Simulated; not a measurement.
# C4H5F2N: results and run times by method

C4H5F2N (SMILES FC(F)=CN1CC1) has 12 atoms, and is taken here as neutral and with spin multiplicity 1. A run at the r²SCAN-D4/def2-SVP level (123 basis functions) finished in 2.1 s, on 2 threads of an Intel Xeon at 2.7 GHz. Every run below took under ten seconds.

Neighbour distances: C–F 1.33 Å, C–N 1.40 to 1.45 Å, C–C 1.32 to 1.47 Å, C–H 1.08 Å. Single points, computed with an electronic-structure code. Each one ran with 2 threads of an Intel Xeon at 2.7 GHz.

| Method | Basis | Energy (hartree) | Wall time | Notes |
| --- | --- | --- | --- | --- |
| r²SCAN-D4 | def2-SVP (123 functions) | −409.26466 | 2.1 s | no search from other starts |
| HF | STO-3G (40 functions) | −402.24890 | 0.34 s |  |

No cost ratio is given, since the runs differ in settings.

The r²SCAN-D4/def2-SVP run was launched with `dft run input.yaml --threads 2 --pin off --max-ram 4350MiB --events-out events.jsonl --progress --plain --runs-dir runs`.

Each time is the wall time of a single run on a host shared with other jobs, which makes it rough. The program was a development build of December 2026, and later builds may differ in speed. Unless noted, its times include a search for a lower state from other starts. Results belong to these settings; their convergence is not shown here.
